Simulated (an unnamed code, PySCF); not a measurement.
# C6H5O2S at 4 levels of theory: results, times and hardware

C6H5O2S (SMILES O=C(O)c1cccc[s+]1) has 14 atoms, and is taken here with a charge of +1 and with spin multiplicity 1. A run at the CCSD(T)/def2-SVP level (155 basis functions) took 61 s in the unnamed code, on 4 threads of an Arm Neoverse V1.

Neighbour distances include: C–S 1.68 to 1.70 Å, C–O 1.19 to 1.32 Å, C–C 1.38 to 1.51 Å, O–H 0.97 Å. Single points, computed with the unnamed code. Each one ran with 4 threads of an Arm Neoverse V1.

| Method | Basis | Energy (hartree) | Correlation energy (hartree) | Wall time | Notes |
| --- | --- | --- | --- | --- | --- |
| MP2 | def2-TZVPP (360 functions) | −778.84843 | −1.55369 | 15 s | 13 frozen orbitals |
| CCSD(T) | def2-SVP (155 functions) | −778.06623 | −1.35185 | 61 s | 13 frozen orbitals |

No ratio is drawn from the two times, since the runs differ in settings.

Another geometry was used too. Neighbour distances include: C–S 1.69 to 1.70 Å, C–O 1.19 to 1.32 Å, C–C 1.38 to 1.51 Å, O–H 0.97 Å. TDDFT calculation with polarisability, run with PySCF 2.14.0 (with in-house routines). Settings: def2-SVPD (233 functions); density fitting; PBE0 (6 singlets and 2 triplets). Result: lowest singlet excitation 3.49 eV, HOMO–LUMO gap 4.78 eV.

Neighbour distances include: C–S 1.69 to 1.70 Å, C–O 1.19 to 1.32 Å, C–C 1.38 to 1.51 Å, O–H 0.97 Å. Single point, run with the unnamed code. Settings: def2-SVP (155 functions); no search from other starts. r²SCAN-D4 took 2.6 s on 4 threads of an Arm Neoverse V1. Result: energy −779.39088 hartree.

The CCSD(T)/def2-SVP run was launched with `dft run input.yaml --threads 4 --pin off --max-ram 7830MiB --events-out events.jsonl --progress --plain --runs-dir runs`.

Each time is the wall time of a single run on a host shared with other jobs, which makes it rough. The times of the unnamed code are those of a development build of December 2026. Unless noted, its times include a search for a lower state from other starts. The results hold for the settings shown, and need not be converged.
